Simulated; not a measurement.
How long does CCSD(T) take for C2H8ClNOSi?

C2H8ClNOSi (SMILES CN[SiH](Cl)OC) has 14 atoms, and is taken here as neutral and with spin multiplicity 1. A run at the CCSD(T)/def2-TZVPP level (320 basis functions) took 7.5 s, on one NVIDIA H100 GPU and 2 threads of an AMD EPYC 7R13 (Zen 3).

Neighbour distances include: Si–Cl 2.08 Å, Si–O 1.63 Å, Si–N 1.69 Å, C–O 1.41 Å. Single points, run with an electronic-structure code. Each one ran with one NVIDIA H100 GPU and 2 threads of an AMD EPYC 7R13 (Zen 3).

Method     Basis                       Energy (hartree)  Correlation energy (hartree)  HOMO–LUMO gap (eV)  Dipole (D)  Wall time  Notes
PBE-D4     def2-TZVPP (320 functions)  −960.33255        –                             5.76                1.21        2.5 s      also forces
r²SCAN-D4  def2-TZVPP (320 functions)  −960.75397        –                             6.51                1.22        3.8 s      also forces
B3LYP-D4   def2-TZVPP (320 functions)  −960.98606        –                             7.51                1.15        4.5 s      also forces
PBE0-D4    def2-TZVPP (320 functions)  −960.41758        –                             8.02                –           3.0 s
ωB97X-V    def2-TZVPP (320 functions)  −960.74774        –                             12.41               –           3.4 s
B2PLYP     def2-TZVPP (320 functions)  −960.50785        –                             –                   –           3.0 s      14 frozen orbitals
MP2        def2-QZVPP (608 functions)  −959.59958        −1.19066                      –                   –           7.5 s      14 frozen orbitals
CCSD(T)    def2-TZVPP (320 functions)  −959.58258        −1.20638                      –                   –           7.5 s      14 frozen orbitals

No ratio to PBE-D4/def2-TZVPP is drawn for the higher levels, because of different settings or a GPU on a shared host. A busy host probably lengthened these runs.

The CCSD(T)/def2-TZVPP run was launched with:
    dft run in.yaml --threads 2 --pin off --events-out ev --progress --plain --max-ram 22528MiB --backend cuda --devices 0, --max-vram 18GiB

Each time is the wall time of a single run on a shared host, where other jobs can slow it. Other jobs may have used the GPU too. The times of the program are those of a development build of December 2026. Unless noted, its times include a search for a lower state from other starts. Results belong to these settings; their convergence is not shown here.
